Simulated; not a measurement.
# C12H25Cl: results and run times by method

C12H25Cl (SMILES CCCCCCCCCCCCCl) has 38 atoms, and is taken here as neutral and with spin multiplicity 1. A run at the CCSD(T)/def2-SVP level (311 basis functions) finished in 14 s, on one NVIDIA H100 GPU and 11 threads of an AMD EPYC 7R13 (Zen 3). Every run below took under a minute.

Neighbour distances: C–Cl 1.79 Å, C–C 1.51 to 1.52 Å, C–H 1.09 to 1.10 Å. Single points, computed with an electronic-structure code. Hardware for each run: one NVIDIA H100 GPU and 11 threads of an AMD EPYC 7R13 (Zen 3).

| Method | Basis | Energy (hartree) | Correlation energy (hartree) | HOMO–LUMO gap (eV) | Dipole (D) | Wall time | Notes |
| --- | --- | --- | --- | --- | --- | --- | --- |
| LDA | def2-TZVPP (764 functions) | −926.76191 | – | 6.54 | – | 4.1 s |  |
| BLYP-D4 | def2-TZVPP (764 functions) | −932.49882 | – | 6.59 | – | 5.5 s |  |
| B97M-V | def2-TZVPP (764 functions) | −932.64199 | – | 7.30 | – | 4.6 s |  |
| r²SCAN-D4 | def2-TZVPP (764 functions) | −932.41596 | – | 7.34 | 2.19 | 6.0 s | also forces |
| BHLYP-D4 | def2-TZVPP (764 functions) | −932.46609 | – | 10.91 | – | 3.1 s |  |
| HSE06-D4 | def2-TZVPP (764 functions) | −931.98985 | – | 8.19 | – | 7.5 s |  |
| PBE0-D4 | def2-TZVPP (764 functions) | −932.03037 | – | 8.97 | – | 4.2 s |  |
| B2PLYP | def2-TZVPP (764 functions) | −932.14293 | – | – | – | 6.5 s | 17 frozen orbitals |
| MP2 | def2-TZVPP (764 functions) | −930.96475 | −2.29492 | – | – | 6.0 s | 17 frozen orbitals |
| RPA@PBE | def2-TZVPP (764 functions) | −932.39318 | −3.84688 | – | – | 6.0 s | 17 frozen orbitals |
| CCSD(T) | def2-SVP (311 functions) | −930.10051 | −2.09270 | – | – | 14 s | 17 frozen orbitals |

No ratio to LDA/def2-TZVPP is drawn for the higher levels, because of different settings or a GPU on a shared host.

The CCSD(T)/def2-SVP run was launched with `dft run in.yaml --threads 11 --pin off --events-out ev --progress --plain --max-ram 174080MiB --backend cuda --devices 0, --max-vram 75GiB`.

Times are wall-clock times, each measured once on a shared host, where other jobs can slow it. The program was a development build of December 2026, and later builds may differ in speed. Unless noted, its times include a search for a lower state from other starts. The results hold for the settings shown, and need not be converged.
